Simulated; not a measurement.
# How long does r²SCAN take for C7H6OS?

C7H6OS (SMILES CC(=C=O)c1cccs1) has 15 atoms, and is taken here as neutral and with spin multiplicity 1. A run at the r²SCAN-D4/def2-SVP level (160 basis functions) took 3.3 s, on 4 threads of an Arm Neoverse V1.

Neighbour distances: C–S 1.72 to 1.74 Å, C–O 1.16 Å, C–C 1.31 to 1.51 Å, C–H 1.07 to 1.09 Å. Single points, computed with an electronic-structure code. Each run used 4 threads of an Arm Neoverse V1.

| Method | Basis | Energy (hartree) | Wall time | Notes |
| --- | --- | --- | --- | --- |
| r²SCAN-D4 | def2-SVP (160 functions) | −743.13516 | 3.3 s | no search from other starts |
| HF | STO-3G (55 functions) | −732.26570 | 0.28 s |  |

No ratio is drawn from the two times, since the runs differ in settings.

The r²SCAN-D4/def2-SVP run was launched with `dft run input.yaml --threads 4 --pin off --max-ram 7830MiB --events-out events.jsonl --progress --plain --runs-dir runs`.

Times are wall-clock times, each measured once on a shared host, where other jobs can slow it. The program was a development build of December 2026, and later builds may differ in speed. Unless noted, its times include a search for a lower state from other starts. The results hold for the settings shown, and need not be converged.
